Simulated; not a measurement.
# Timings for Cu16Al15S32: PBEsol and HSE06

The system is a supercell of composition Cu16Al15S32 with a charge of −3 per cell. A run at the HSE06 level (63 atoms, 1×1×1 shifted k mesh) finished in 18 s, on one NVIDIA GB200 GPU and 8 threads of an Arm Neoverse V2. Every run below took under a minute.

Cell: 63 atoms, edges of 10.509, 10.509 and 10.460 Å, angles of 90°, 18.34 Å³ per atom. Single point with forces, populations and analysis of states, computed with an electronic-structure code. Settings: plane waves to 420 eV with PAW; a 1×1×1 shifted k mesh; no spin polarisation; symmetry off. HSE06 took 18 s on one NVIDIA GB200 GPU and 8 threads of an Arm Neoverse V2. Result: gap 3.28 eV, largest force 0.558 eV/Å.

The forces show that the atoms are well away from equilibrium.

Starting cell: 63 atoms, edges of 10.509, 10.509 and 10.460 Å, angles of 90°, 18.34 Å³ per atom. Its atoms' positions may differ from those above. Relaxation of the atoms, computed with an electronic-structure code. Further output: populations. Settings: plane waves to 420 eV with PAW; a 1×1×1 shifted k mesh; no spin polarisation; symmetry off. PBEsol took 5.1 s on one NVIDIA GB200 GPU and 8 threads of an Arm Neoverse V2. Result: gap 2.17 eV.

The HSE06 run was launched with `dft run in.yaml --threads 8 --pin off --max-ram 118750MiB --runs-dir r --events-out ev --progress --plain --backend cuda --devices 0, --max-vram 170GiB`.

Each time is the wall time of a single run on a shared host, where other jobs can slow it. Other jobs may have used the GPU too. The times of the program are those of a development build of December 2026. Gaps lie between the cell's highest filled and lowest empty level on the k mesh. Results belong to these settings; their convergence is not shown here.
